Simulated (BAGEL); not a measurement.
# GeNH3Cl: results and run times by method

GeNH3Cl has 6 atoms, and is taken here with a charge of +1 and with spin multiplicity 1. A run at the B3LYP/cc-pVDZ level (74 basis functions) finished in 9.0 s in BAGEL, on 1 thread of an Arm Neoverse V2.

Neighbour distances: Ge–Cl 2.16 Å, Ge–N 1.85 Å, Ge–H 1.53 Å, N–H 1.02 Å. Single points, computed with BAGEL 1.2.2. Settings: cc-pVDZ (74 functions); density fitting with qzvpp-jkfit. Each one ran with 1 thread of an Arm Neoverse V2.
- HF: 2.2 s; energy −2590.62966 hartree, HOMO–LUMO gap 8.50 eV
- B3LYP: 9.0 s; energy −2593.36036 hartree, HOMO–LUMO gap 1.37 eV
- PBE0: 7.8 s; energy −2592.81701 hartree, HOMO–LUMO gap 1.68 eV

No ratio to HF is drawn for B3LYP or PBE0, because of a very short run.

The B3LYP run was launched with `BAGEL_NUM_THREADS=1 BAGEL job.json > job.out`.

Each time is the wall time of a single run on a host shared with other jobs, which makes it rough. The results hold for the settings shown, and need not be converged.
